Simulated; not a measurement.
# Timings for C4H10Si: BHLYP and PBE-QIDH

C4H10Si has 15 atoms, and is taken here with a charge of −1 and with spin multiplicity 2. A run at the PBE-QIDH/pcseg-2 level (294 basis functions) took 34 s, on 4 threads of an Intel Xeon Platinum 8488C (Sapphire Rapids). Every run below took under a minute.

Neighbour distances: Si–C 1.87 Å, C–C 1.33 to 1.52 Å, Si–H 1.49 Å, C–H 1.09 to 1.10 Å. Single point with forces, computed with an electronic-structure code. Settings: pcseg-2 (294 functions); unrestricted; scalar-relativistic. PBE-QIDH (9 frozen orbitals) took 34 s on 4 threads of an Intel Xeon Platinum 8488C (Sapphire Rapids). Result: energy −448.08960 hartree.

Another geometry was used too. Neighbour distances: Si–C 2.23 Å, C–C 1.38 to 1.54 Å, Si–H 1.52 to 1.67 Å, C–H 0.81 to 1.33 Å. No bond of normal length joins C4H9Si and H, which come within 1.55 Å. The geometry need not be a minimum. Single point with forces, computed with an electronic-structure code. Settings: def2-TZVPD (281 functions); unrestricted; no search from other starts. BHLYP took 31 s on 4 threads of an Intel Xeon Platinum 8488C (Sapphire Rapids). Result: energy −447.41487 hartree.

The PBE-QIDH/pcseg-2 run was launched with `dft run in.yaml --threads 4 --pin off --events-out ev --progress --plain --max-ram 10444MiB`.

Times are wall-clock times, each measured once on a shared host, where other jobs can slow it. The program was a development build of December 2026, and later builds may differ in speed. Unless noted, its times include a search for a lower state from other starts. The results hold for the settings shown, and need not be converged.
